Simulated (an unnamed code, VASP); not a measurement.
# How long does r²SCAN take for N?

The system is a crystal of composition N. A run at the r²SCAN level (2 atoms, 14×14×14 k mesh) took 61 s in VASP, with 1 MPI rank on an Intel Xeon Platinum 8488C (Sapphire Rapids).

Starting cell: 2 atoms, space group Fd-3m, edges of 3.157 Å, angles of 60°, 11.12 Å³ per atom. Relaxation of cell and atoms, run with the unnamed code. Further output: fields on a grid. Settings: plane waves to 420 eV with PAW; a 13×13×13 k mesh; no spin polarisation; PBE. Result: relaxed volume 9.16 Å³/atom, no gap.

Another cell: 2 atoms, space group Fd-3m, edges of 2.941 Å, angles of 60°, 8.99 Å³ per atom. Single point, run with VASP 6.6.1. Settings: plane waves to 520 eV with PAW (N); a 14×14×14 k mesh; no spin polarisation. r²SCAN took 61 s with 1 MPI rank on an Intel Xeon Platinum 8488C (Sapphire Rapids). Result: no gap, pressure −0.2 GPa.

The time of r²SCAN includes a first step with PBE, which took 14 s.

Each step of the r²SCAN run was launched with `mpirun -np 1 vasp_std > vasp.out`.

Times are wall-clock times, each measured once on a host shared with other jobs, which makes it rough. The unnamed code was a development build of December 2026. Results belong to these settings; their convergence is not shown here.
